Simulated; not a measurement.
# CHCuFGaO: results and run times by method

CHCuFGaO has 6 atoms, and is taken here as neutral and with spin multiplicity 1. A run at the CCSD(T)/def2-SVP level (110 basis functions) needed 29 s, on 2 threads of an Arm Neoverse V1.

Neighbour distances include: Cu–Ga 2.48 Å, Ga–F 1.94 Å, Cu–F 1.93 Å, Cu–C 1.90 Å. Single points, run with an electronic-structure code. Each run used 2 threads of an Arm Neoverse V1.
- PBE0 (def2-TZVPD, 228 functions; also forces): 13 s; energy −3778.56552 hartree, HOMO–LUMO gap 3.52 eV, dipole 2.93 D
- MP2 (def2-TZVPP, 219 functions; 17 frozen orbitals): 8.7 s; energy −3776.77478 hartree, correlation energy −1.74303 hartree
- CCSD(T) (def2-SVP, 110 functions; 17 frozen orbitals): 29 s; energy −3775.40377 hartree, correlation energy −1.11282 hartree

No ratio to PBE0/def2-TZVPD is drawn for MP2/def2-TZVPP or CCSD(T)/def2-SVP, since the runs differ in settings.

The CCSD(T)/def2-SVP run was launched with `dft run input.yaml --threads 2 --pin off --max-ram 4350MiB --events-out events.jsonl --progress --plain --runs-dir runs`.

Times are wall-clock times, each measured once on a shared host, where other jobs can slow it. The times of the program are those of a development build of December 2026. Unless noted, its times include a search for a lower state from other starts. The results hold for the settings shown, and need not be converged.
